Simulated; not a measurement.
# What PBE and r²SCAN cost for ScBr3

The system is a crystal of composition ScBr3. A run at the r²SCAN level (8 atoms, 6×6×4 k mesh) took 16 s, on 4 threads of an Arm Neoverse V2, building on an earlier run. Every run below took under a minute.

Cell: 8 atoms, space group P6_3/mcm, edges of 7.527, 7.527 and 6.699 Å, angles of 90°, 90° and 120°, 41.09 Å³ per atom. Single points, run with an electronic-structure code. Settings: no spin polarisation. Hardware for each run: 4 threads of an Arm Neoverse V2.
- PBE (plane waves to 420 eV with PAW; 3×3×4 mesh; also forces and stress): 2.0 s; gap 2.07 eV, pressure 0.0 GPa
- r²SCAN (plane waves to 500 eV with PAW; 6×6×4 mesh; started from an earlier run; also analysis of states): 16 s; gap 2.46 eV

No cost ratio is given, since the runs differ in settings.

The r²SCAN run was launched with `dft run input.yaml --threads 4 --pin off --max-ram 8192MiB --backend cpu --events-out ev --progress --plain --runs-dir out`.

Each time is the wall time of a single run on a shared host, where other jobs can slow it. The program was a development build of December 2026, and later builds may differ in speed. Gaps are read on the k mesh, which can miss the band edges. The results hold for the settings shown, and need not be converged.
